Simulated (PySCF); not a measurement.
Timings for CH2F2SZn: B97-D and PBE0

CH2F2SZn has 7 atoms, and is taken here as neutral and with spin multiplicity 1. An NMR calculation at the PBE0/pcSseg-1 level (130 basis functions) finished in 16 s in PySCF, on 1 thread of an Arm Neoverse V1. Every run below took under five minutes.

Neighbour distances: Zn–S 2.47 Å, Zn–F 1.71 Å, C–S 1.61 Å, C–H 1.08 Å. NMR calculations with field gradients, run with PySCF 2.14.0 (with in-house routines). Settings: density fitting. Hardware for each run: 1 thread of an Arm Neoverse V1.

Method  Basis                     Mean C shielding (ppm)  Mean H shielding (ppm)  HOMO–LUMO gap (eV)  Wall time
B97-D   cc-pVTZ (220 functions)   −63.2                   20.02                   2.22                71 s
PBE0    pcSseg-1 (130 functions)  −85.1                   19.78                   4.46                16 s

No ratio is drawn from the two times, since the runs differ in settings.

Times are wall-clock times, each measured once on a host shared with other jobs, which makes it rough. The results hold for the settings shown, and need not be converged.
